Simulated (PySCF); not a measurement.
# Timings for C11H11NO5: PBE, B3LYP and more

C11H11NO5 (SMILES C=C(C(=O)OC)C(O)c1ccccc1[N+](=O)[O-]) has 28 atoms, and is taken here as neutral and with spin multiplicity 1. An NMR calculation at the B3LYP/pcSseg-1 level (344 basis functions) finished in 2.6 min in PySCF, on 1 thread of an Intel Xeon Platinum 8375C (Ice Lake). Every run below took under five minutes.

Neighbour distances include: N–O 1.21 to 1.22 Å, C–O 1.21 to 1.42 Å, C–N 1.43 Å, C–C 1.33 to 1.52 Å. NMR calculations, computed with PySCF 2.14.0 (with in-house routines). Settings: pcSseg-1 (344 functions); density fitting. Each one ran with 1 thread of an Intel Xeon Platinum 8375C (Ice Lake).

| Method | Mean C shielding (ppm) | Mean H shielding (ppm) | HOMO–LUMO gap (eV) | Wall time |
| --- | --- | --- | --- | --- |
| PBE | 53.1 | 25.70 | 2.90 | 4.0 min |
| B3LYP | 49.9 | 25.87 | 4.57 | 2.6 min |
| PBE0 | 55.9 | 25.68 | 5.02 | 2.5 min |

At the same numerical settings on the same kind of machine, PBE0 took about 0.63 times as long as PBE. A ratio under one can come from fewer iterations or a quieter host.

Each time is the wall time of a single run on a host shared with other jobs, which makes it rough. The results hold for the settings shown, and need not be converged.
